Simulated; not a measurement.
# Hf4N5: results and run times by method

The system is a crystal of composition Hf4N5. A relaxation of cell and atoms at the r²SCAN level (9 atoms, 10×10×10 k mesh) needed 5.4 min, on 2 threads of an Intel Xeon Platinum 8488C (Sapphire Rapids).

Starting cell: 9 atoms, space group I4/m, edges of 5.521 Å, angles of 99.2°, 99.2° and 132.9°, 12.56 Å³ per atom. Relaxation of cell and atoms, computed with an electronic-structure code. Settings: plane waves to 500 eV with PAW; a 10×10×10 k mesh; no spin polarisation. r²SCAN took 5.4 min on 2 threads of an Intel Xeon Platinum 8488C (Sapphire Rapids). Result: relaxed volume 12.54 Å³/atom, no gap.

Starting cell: 9 atoms, space group I4/m, edges of 5.341 Å, angles of 99.4°, 99.4° and 132.4°, 11.43 Å³ per atom. Relaxation of cell and atoms, run with an electronic-structure code. Settings: plane waves to 420 eV with PAW; a 6×6×6 k mesh; no spin polarisation. PBEsol took 19 s on 2 threads of an AMD EPYC 9R45 (Zen 5). Result: relaxed volume 12.32 Å³/atom, no gap.

The r²SCAN run was launched with `dft run input.yaml --threads 2 --pin off --max-ram 5120MiB --backend cpu --events-out ev --progress --plain --runs-dir out`.

Each time is the wall time of a single run on a shared host, where other jobs can slow it. The program was a development build of December 2026, and later builds may differ in speed. The results hold for the settings shown, and need not be converged.
